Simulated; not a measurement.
C4H5BF2O: results and run times by method

C4H5BF2O (SMILES FB(F)C1=CCOC1) has 13 atoms, and is taken here as neutral and with spin multiplicity 1. A run at the r²SCAN-D4/def2-SVP level (137 basis functions) needed 1.4 s, on 4 threads of an Arm Neoverse V1. Every run below took under ten seconds.

Neighbour distances include: C–O 1.42 Å, B–F 1.32 Å, C–C 1.34 to 1.51 Å, B–C 1.54 Å. Single points, run with an electronic-structure code. Hardware for each run: 4 threads of an Arm Neoverse V1.

Method     Basis                     Energy (hartree)  Wall time  Notes
r²SCAN-D4  def2-SVP (137 functions)  −454.71879        1.4 s      no search from other starts
HF         STO-3G (45 functions)     −446.93974        0.16 s

No ratio is drawn from the two times, since the runs differ in settings.

The r²SCAN-D4/def2-SVP run was launched with:
    dft run input.yaml --threads 4 --pin off --max-ram 7830MiB --events-out events.jsonl --progress --plain --runs-dir runs

Each time is the wall time of a single run on a host shared with other jobs, which makes it rough. The program was a development build of December 2026, and later builds may differ in speed. Unless noted, its times include a search for a lower state from other starts. Results belong to these settings; their convergence is not shown here.
